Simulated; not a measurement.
The cost of calculations on C4H13FSn

C4H13FSn has 19 atoms, and is taken here as neutral and with spin multiplicity 1. A run at the CCSD(T)/def2-TZVPP level took 18 s, on one NVIDIA H100 GPU and 2 threads of an AMD EPYC 7R13 (Zen 3).

Neighbour distances: Sn–F 2.28 Å, Sn–C 2.14 to 2.47 Å, Sn–H 2.11 Å, C–H 1.10 to 1.11 Å. The geometry comes from a search for a transition state. Single points, computed with an electronic-structure code. Settings: def2-TZVPP; core potential.

Method     Energy (hartree)  Dipole (D)  Wall time  Hardware                                            Notes
LDA        −471.94645        2.22        2.6 s      8 threads, Intel Xeon Platinum 8175M (Skylake)      also forces
PBE-D4     −474.15053        2.17        3.4 s      8 threads, Intel Xeon Platinum 8175M (Skylake)      also forces
B97M-V     −474.43709        2.17        10 s       8 threads, Intel Xeon Platinum 8175M (Skylake)      also forces
r²SCAN-D4  −474.41313        2.23        5.1 s      8 threads, Intel Xeon Platinum 8175M (Skylake)      also forces
B3LYP-D4   −474.58000        2.30        7.0 s      8 threads, Intel Xeon Platinum 8175M (Skylake)      also forces
PBE0-D4    −474.18717        2.30        7.0 s      8 threads, Intel Xeon Platinum 8175M (Skylake)      also forces
ωB97M-V    −474.28112        2.27        13 s       8 threads, Intel Xeon Platinum 8175M (Skylake)      also forces
B2PLYP     −474.04240        –           8.6 s      8 threads, Intel Xeon Platinum 8175M (Skylake)
MP2        −473.22664        –           6.5 s      8 threads, Intel Xeon Platinum 8175M (Skylake)
CCSD(T)    −473.32477        –           18 s       1 × NVIDIA H100 + 2 threads, AMD EPYC 7R13 (Zen 3)

On like hardware and at like settings, r²SCAN-D4 took about 1.5 times as long as PBE-D4, and ωB97M-V about 3.9 times. No ratio to PBE-D4 is drawn for B2PLYP, MP2 or CCSD(T), since the runs differ in hardware or settings.

The MP2 run was launched with:
    dft run input.yaml --threads 8 --pin off --max-ram 18432MiB --backend cpu --events-out ev --progress --plain --runs-dir out

Each time is the wall time of a single run on a shared host, where other jobs can slow it. Other jobs may have used the GPU too. The times of the program are those of a development build of December 2026. Unless noted, its times include a search for a lower state from other starts. Results belong to these settings; their convergence is not shown here.
